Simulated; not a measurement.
# B3N3H6O2: results and run times by method

B3N3H6O2 (SMILES OB1NBN(O)BN1) has 14 atoms, and is taken here as neutral and with spin multiplicity 1. A run at the CCSD(T)/def2-SVP level (142 basis functions) took 17 s, on 2 threads of an Intel Xeon 6975P-C (Granite Rapids). Every run below took under a minute.

Neighbour distances include: N–O 1.41 Å, B–O 1.37 Å, B–N 1.42 to 1.44 Å, O–H 0.96 to 0.97 Å. Single points, computed with an electronic-structure code. Each one ran with 2 threads of an Intel Xeon 6975P-C (Granite Rapids).
- MP2 (def2-TZVPP, 332 functions; 8 frozen orbitals): 8.7 s; energy −392.39997 hartree, correlation energy −1.37066 hartree
- CCSD(T) (def2-SVP, 142 functions; 8 frozen orbitals): 17 s; energy −391.75672 hartree, correlation energy −1.18271 hartree

No ratio is drawn from the two times, since the runs differ in settings.

Another geometry was used too. Neighbour distances include: N–O 1.42 Å, B–O 1.37 Å, B–N 1.41 to 1.43 Å, O–H 0.96 to 0.97 Å. Single point, computed with an electronic-structure code. Settings: def2-SVP (142 functions); no search from other starts. r²SCAN-D4 took 1.6 s on 2 threads of an Intel Xeon 6975P-C (Granite Rapids). Result: energy −392.59676 hartree, HOMO–LUMO gap 5.22 eV.

The CCSD(T)/def2-SVP run was launched with `dft run input.yaml --threads 2 --pin off --max-ram 5220MiB --events-out events.jsonl --progress --plain --runs-dir runs`.

Each time is the wall time of a single run on a host shared with other jobs, which makes it rough. The program was a development build of December 2026, and later builds may differ in speed. Unless noted, its times include a search for a lower state from other starts. The results hold for the settings shown, and need not be converged.
